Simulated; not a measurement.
# LiBH2S: results and run times by method

LiBH2S (SMILES [Li][S]B) has 5 atoms, and is taken here as neutral and with spin multiplicity 1. A geometry optimisation at the PBE0-D4/def2-TZVP level (94 basis functions) finished in 11 s, on 2 threads of an Arm Neoverse V2. Every run below took under a minute.

Neighbour distances at the start: B–S 1.74 Å, Li–S 2.16 Å, B–H 1.17 to 1.18 Å. Geometry optimisations, run with an electronic-structure code.

| Method | Basis | Energy (hartree) | Dipole (D) | Wall time | Hardware | Notes |
| --- | --- | --- | --- | --- | --- | --- |
| PBE-D4 | def2-SVP (51 functions) | −431.43516 | 5.42 | 32 s | 1 thread, Arm Neoverse N1 | unrestricted |
| PBE0-D4 | def2-TZVP (94 functions) | −431.64946 | 5.71 | 11 s | 2 threads, Arm Neoverse V2 |  |

No cost ratio is given, since the runs differ in hardware and settings.

The PBE0-D4/def2-TZVP run was launched with `dft run in.yaml --threads 2 --pin off --events-out ev --progress --plain --max-ram 4352MiB`.

Each time is the wall time of a single run on a shared host, where other jobs can slow it. The times of the program are those of a development build of December 2026. Unless noted, its times include a search for a lower state from other starts. Results belong to these settings; their convergence is not shown here.
